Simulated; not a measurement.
# How long does HSE06 take for YCuSeO?

The system is a crystal of composition YCuSeO. A run at the HSE06 level (8 atoms, 4×4×2 k mesh) needed 2.3 min, on 4 threads of an Intel Xeon Platinum 8259CL (Cascade Lake). Every run below took under five minutes.

Cell: 8 atoms, space group P4/nmm, edges of 3.871, 3.871 and 8.739 Å, angles of 90°, 16.37 Å³ per atom. Single points with forces, stress and bands on a path, run with an electronic-structure code. Settings: no spin polarisation. Hardware for each run: 4 threads of an Intel Xeon Platinum 8259CL (Cascade Lake).

| Method | Basis | k mesh | Gap (eV) | Pressure (GPa) | Largest force (eV/Å) | Wall time | Notes |
| --- | --- | --- | --- | --- | --- | --- | --- |
| PBE | PAW, 420 eV | 6×6×4 | 1.26 | 1.9 | 0.173 | 12 s |  |
| r²SCAN | PAW, 500 eV | 6×6×4 | 1.77 | 0.0 | 0.003 | 14 s |  |
| HSE06 | PAW, 420 eV | 4×4×2 | 2.44 | 0.3 | 0.229 | 2.3 min |  |
| PBE0 | PAW, 420 eV | 4×4×2 | 3.14 | 0.3 | 0.216 | 2.2 min | also fields on a grid |

No ratio to PBE is drawn for r²SCAN, HSE06 or PBE0, since the runs differ in settings.

Starting cell: 8 atoms, space group P4/nmm, edges of 3.893, 3.893 and 8.791 Å, angles of 90°, 16.65 Å³ per atom. Relaxations of cell and atoms, computed with an electronic-structure code. Settings: an 8×8×4 k mesh; no spin polarisation. Each one ran with 2 threads of an Arm Neoverse V1.

| Method | Basis | Relaxed volume (Å³/atom) | Gap (eV) | Wall time |
| --- | --- | --- | --- | --- |
| PBE-D3(BJ) | PAW, 420 eV | 15.96 | 1.40 | 1.8 min |
| r²SCAN | PAW, 500 eV | 16.37 | 1.77 | 2.8 min |

No ratio is drawn from the two times, since the runs differ in settings.

The HSE06 run was launched with `dft run input.yaml --threads 4 --pin off --max-ram 9216MiB --backend cpu --events-out ev --progress --plain --runs-dir out`.

Each time is the wall time of a single run on a shared host, where other jobs can slow it. The program was a development build of December 2026, and later builds may differ in speed. Gaps are read on the k mesh, which can miss the band edges. Results belong to these settings; their convergence is not shown here.
